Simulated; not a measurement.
# The cost of calculations on Li8S4

Li8S4 has 12 atoms, and is taken here with a charge of −1 and with spin multiplicity 2. A run at the RPA@PBE/def2-TZVPD level (320 basis functions) finished in 32 s, on 4 threads of an Arm Neoverse V1, building on an earlier run. Every run below took under a minute.

Neighbour distances: Li–S 2.22 to 2.40 Å, Li–Li 2.52 to 3.06 Å. Single points, run with an electronic-structure code. Settings: unrestricted; no search from other starts. Each run used 4 threads of an Arm Neoverse V1.

| Method | Basis | Energy (hartree) | Correlation energy (hartree) | Wall time | Notes |
| --- | --- | --- | --- | --- | --- |
| PBE-D4 | def2-TZVPD (320 functions) | −1652.69781 | – | 15 s | started from an earlier run; also forces |
| r²SCAN-D4 | def2-TZVPD (320 functions) | −1653.42170 | – | 28 s | started from an earlier run |
| HF | STO-3G (76 functions) | −1632.21454 | – | 0.75 s |  |
| LC-ωPBE | def2-TZVPD (320 functions) | −1652.98366 | – | 19 s | started from an earlier run |
| PBE0-D4 | def2-TZVPD (320 functions) | −1652.86204 | – | 25 s | started from an earlier run |
| r²SCANh-D4 | def2-TZVPD (320 functions) | −1653.41365 | – | 37 s | started from an earlier run |
| PBE-QIDH | def2-TZVPD (320 functions) | −1652.53975 | – | 32 s | 20 frozen orbitals; started from an earlier run |
| MP2 | def2-TZVPD (320 functions) | −1651.38084 | −1.04158 | 21 s | 20 frozen orbitals; started from an earlier run |
| RPA@PBE | def2-TZVPD (320 functions) | −1652.12206 | −1.85321 | 32 s | 20 frozen orbitals; started from an earlier run |

No ratio to PBE-D4/def2-TZVPD is drawn for the higher levels, since the runs differ in settings.

The RPA@PBE/def2-TZVPD run was launched with `dft run in.yaml --threads 4 --pin off --events-out ev --progress --plain --max-ram 4787MiB`.

Times are wall-clock times, each measured once on a shared host, where other jobs can slow it. The times of the program are those of a development build of December 2026. Results belong to these settings; their convergence is not shown here.
